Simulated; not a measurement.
# What r²SCAN and CCSD(T) cost for C4H10B2

C4H10B2 (SMILES CC1BCBC1) has 16 atoms, and is taken here as neutral and with spin multiplicity 1. A run at the CCSD(T)/def2-SVP level (134 basis functions) needed 13 s, on 4 threads of an Arm Neoverse V2.

Neighbour distances: C–C 1.52 to 1.54 Å, B–C 1.56 to 1.58 Å, C–H 1.10 to 1.12 Å, B–H 1.21 Å. Single points, computed with an electronic-structure code. Each one ran with 4 threads of an Arm Neoverse V2.
- MP2 (def2-TZVPP, 326 functions; 6 frozen orbitals): 5.1 s; energy −207.60319 hartree, correlation energy −0.88327 hartree
- CCSD(T) (def2-SVP, 134 functions; 6 frozen orbitals): 13 s; energy −207.32529 hartree, correlation energy −0.82381 hartree

No ratio is drawn from the two times, since the runs differ in settings.

Another geometry was used too. Neighbour distances: C–C 1.53 to 1.55 Å, B–C 1.57 to 1.58 Å, C–H 1.09 to 1.10 Å, B–H 1.17 Å. Single point, computed with an electronic-structure code. Settings: def2-SVP (134 functions); no search from other starts. r²SCAN-D4 took 1.4 s on 4 threads of an Arm Neoverse V2. Result: energy −207.83066 hartree.

The CCSD(T)/def2-SVP run was launched with `dft run input.yaml --threads 4 --pin off --max-ram 7830MiB --events-out events.jsonl --progress --plain --runs-dir runs`.

Each time is the wall time of a single run on a host shared with other jobs, which makes it rough. The program was a development build of December 2026, and later builds may differ in speed. Unless noted, its times include a search for a lower state from other starts. Results belong to these settings; their convergence is not shown here.
